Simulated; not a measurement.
# How long does r²SCAN take for YNiAl2?

The system is a crystal of composition YNiAl2. A run at the r²SCAN level (8 atoms, 10×10×6 k mesh) finished in 3.6 min, on 2 threads of an AMD EPYC (Zen 3). Every run below took under five minutes.

Cell: 8 atoms, space group Cmcm, edges of 4.018, 5.524 and 6.850 Å, angles of 90°, 90° and 111.3°, 17.71 Å³ per atom. Single points with forces, stress, Bader charges and fields on a grid, computed with an electronic-structure code. Settings: plane waves to 500 eV with PAW; a 10×10×6 k mesh; no spin polarisation. Each run used 2 threads of an AMD EPYC (Zen 3).
- PBEsol: 3.1 min; no gap, pressure −1.5 GPa, largest force 0.129 eV/Å
- r²SCAN: 3.6 min; no gap, pressure 0.1 GPa, largest force 0.014 eV/Å

No ratio is drawn from the two times, since the runs differ in settings.

The r²SCAN run was launched with `dft run input.yaml --threads 2 --pin off --max-ram 4096MiB --backend cpu --events-out ev --progress --plain --runs-dir out`.

Times are wall-clock times, each measured once on a host shared with other jobs, which makes it rough. The times of the program are those of a development build of December 2026. Results belong to these settings; their convergence is not shown here.
